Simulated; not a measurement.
# Timings for KNa3: PBE, CCSD(T) and more

KNa3 has 4 atoms, and is taken here with a charge of +1 and with spin multiplicity 2. A run at the CCSD(T)/def2-TZVPP level (129 basis functions) took 74 s, on 4 threads of an Arm Neoverse V1, building on an earlier run. Every run below took under five minutes.

Neighbour distances: K–Na 4.09 to 4.10 Å, Na–Na 3.15 to 3.61 Å. Single points, run with an electronic-structure code. Settings: unrestricted. Each one ran with 4 threads of an Arm Neoverse V1.

| Method | Basis | Energy (hartree) | Correlation energy (hartree) | Wall time | Notes |
| --- | --- | --- | --- | --- | --- |
| PBE | def2-TZVP (129 functions) | −1086.09276 | – | 2.4 s | no search from other starts; started from an earlier run |
| r²SCAN | def2-TZVP (129 functions) | −1086.52279 | – | 6.5 s | no search from other starts; started from an earlier run |
| B3LYP | x2c-TZVPPall (129 functions) | −1089.65441 | – | 15 s | also forces |
| PBE0 | def2-TZVP (129 functions) | −1086.18334 | – | 5.5 s |  |
| CCSD(T) | def2-TZVPP (129 functions) | −1085.31416 | −0.71753 | 74 s | 8 frozen orbitals; no search from other starts; started from an earlier run |

No ratio to PBE/def2-TZVP is drawn for the higher levels, because of different settings or a start from an earlier run.

The CCSD(T)/def2-TZVPP run was launched with `dft run in.yaml --threads 4 --pin off --events-out ev --progress --plain --max-ram 3916MiB`.

Each time is the wall time of a single run on a shared host, where other jobs can slow it. The times of the program are those of a development build of December 2026. Unless noted, its times include a search for a lower state from other starts. The results hold for the settings shown, and need not be converged.
